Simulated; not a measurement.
# What r²SCAN and CCSD(T) cost for AlGeSiNH

AlGeSiNH (SMILES [Si][N][Al][GeH]) has 5 atoms, and is taken here as neutral and with spin multiplicity 2. A run at the CCSD(T)/def2-SVP level (87 basis functions) finished in 32 s, on 1 thread of an AMD EPYC 7R43 (Zen 3). Every run below took under a minute.

Neighbour distances: Al–Ge 2.42 Å, Si–N 1.59 Å, Al–N 1.79 Å, Ge–H 1.68 Å. Single points, computed with an electronic-structure code. Settings: unrestricted. Each run used 1 thread of an AMD EPYC 7R43 (Zen 3).
- PBE0 (def2-TZVPD, 186 functions; also forces): 26 s; energy −2663.73809 hartree, dipole 3.74 D
- MP2 (def2-TZVPP, 177 functions; 20 frozen orbitals): 45 s; energy −2661.85982 hartree, correlation energy −0.58566 hartree
- CCSD(T) (def2-SVP, 87 functions; 20 frozen orbitals): 32 s; energy −2661.29837 hartree, correlation energy −0.54291 hartree

No ratio to PBE0/def2-TZVPD is drawn for MP2/def2-TZVPP or CCSD(T)/def2-SVP, since the runs differ in settings.

Another geometry was used too. Neighbour distances: Al–Ge 2.36 Å, Si–N 1.62 Å, Al–N 1.78 Å, Ge–H 1.66 Å. Single point, run with an electronic-structure code. Settings: def2-SVP (87 functions); unrestricted; no search from other starts. r²SCAN-D4 took 6.9 s on 1 thread of an AMD EPYC 7R43 (Zen 3). Result: energy −2663.69937 hartree.

The CCSD(T)/def2-SVP run was launched with `dft run input.yaml --threads 1 --pin off --max-ram 2610MiB --events-out events.jsonl --progress --plain --runs-dir runs`.

Each time is the wall time of a single run on a shared host, where other jobs can slow it. The program was a development build of December 2026, and later builds may differ in speed. Unless noted, its times include a search for a lower state from other starts. Results belong to these settings; their convergence is not shown here.
